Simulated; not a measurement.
# KYb2 at 2 levels of theory: results, times and hardware

The system is a crystal of composition KYb2. A run at the r²SCAN level (6 atoms, 8×8×2 k mesh) finished in 1.9 min, on 1 thread of an Arm Neoverse V1. Every run below took under five minutes.

Cell: 6 atoms, space group P4/nmm, edges of 4.082, 4.082 and 16.684 Å, angles of 90°, 46.34 Å³ per atom. Single points with forces and stress, run with an electronic-structure code. Settings: an 8×8×2 k mesh; no spin polarisation. Each one ran with 1 thread of an Arm Neoverse V1.
- PBE (plane waves to 420 eV with PAW; also bands on a path, DOS, Bader charges, populations and fields on a grid): 3.3 min; no gap, pressure 0.0 GPa, largest force 0.007 eV/Å
- r²SCAN (plane waves to 500 eV with PAW): 1.9 min; no gap, pressure −0.2 GPa, largest force 0.056 eV/Å

No cost ratio is given, since the runs differ in settings.

The r²SCAN run was launched with `dft run input.yaml --threads 1 --pin off --max-ram 2560MiB --backend cpu --events-out ev --progress --plain --runs-dir out`.

Each time is the wall time of a single run on a host shared with other jobs, which makes it rough. The times of the program are those of a development build of December 2026. The results hold for the settings shown, and need not be converged.
